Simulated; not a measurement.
# Cd4S5: results and run times by method

Cd4S5 has 9 atoms, and is taken here as neutral and with spin multiplicity 3, which need not be its ground state. A run at the PBE0-D4/def2-SVP level (214 basis functions) finished in 24 s, on 4 threads of an Arm Neoverse V2.

Neighbour distances: Cd–Cd 3.00 to 3.47 Å, Cd–S 2.46 to 2.98 Å, S–S 2.12 to 2.13 Å. Single points, computed with an electronic-structure code. Settings: def2-SVP (214 functions); unrestricted; no search from other starts; core potential. Each one ran with 4 threads of an Arm Neoverse V2.
- PBE-D4 (started from an earlier run): 12 s; energy −2660.60726 hartree
- r²SCAN-D4 (started from an earlier run): 35 s; energy −2661.52647 hartree
- PBE0-D4: 24 s; energy −2660.71193 hartree

No ratio to PBE-D4 is drawn for r²SCAN-D4 or PBE0-D4, because of different settings or a start from an earlier run.

The PBE0-D4 run was launched with `dft run in.yaml --threads 4 --pin off --events-out ev --progress --plain --max-ram 4787MiB`.

Each time is the wall time of a single run on a host shared with other jobs, which makes it rough. The times of the program are those of a development build of December 2026. Results belong to these settings; their convergence is not shown here.
